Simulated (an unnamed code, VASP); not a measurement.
# Hg2ZnTe3: results and run times by method

The system is a crystal of composition Hg2ZnTe3. A relaxation of cell and atoms at the r²SCAN+rVV10 level (6 atoms, 6×6×2 k mesh) finished in 60 min in VASP, with 1 MPI rank on an Intel Xeon.

Starting cell: 6 atoms, space group P3m1, edges of 4.499, 4.499 and 11.043 Å, angles of 90°, 90° and 120°, 32.27 Å³ per atom. Relaxation of cell and atoms, computed with VASP 6.6.1. Settings: plane waves to 550 eV with PAW (Hg, Te, Zn); a 6×6×2 k mesh; no spin polarisation. r²SCAN+rVV10 took 60 min with 1 MPI rank on an Intel Xeon. Result: relaxed volume 32.65 Å³/atom, gap 0.03 eV.

The time of r²SCAN+rVV10 includes a first relaxation with PBE, which took 11 min.

Starting cell: 6 atoms, space group P3m1, edges of 4.580, 4.580 and 11.131 Å, angles of 90°, 90° and 120°, 33.71 Å³ per atom. Relaxation of cell and atoms, computed with the unnamed code. Settings: plane waves to 420 eV with PAW; a 6×6×2 k mesh; no spin polarisation; PBEsol. Result: relaxed volume 32.27 Å³/atom, no gap.

Each step of the r²SCAN+rVV10 run was launched with `mpirun -np 1 vasp_std > vasp.out`.

Times are wall-clock times, each measured once on a host shared with other jobs, which makes it rough. Gaps are read on the k mesh, which can miss the band edges. Results belong to these settings; their convergence is not shown here.
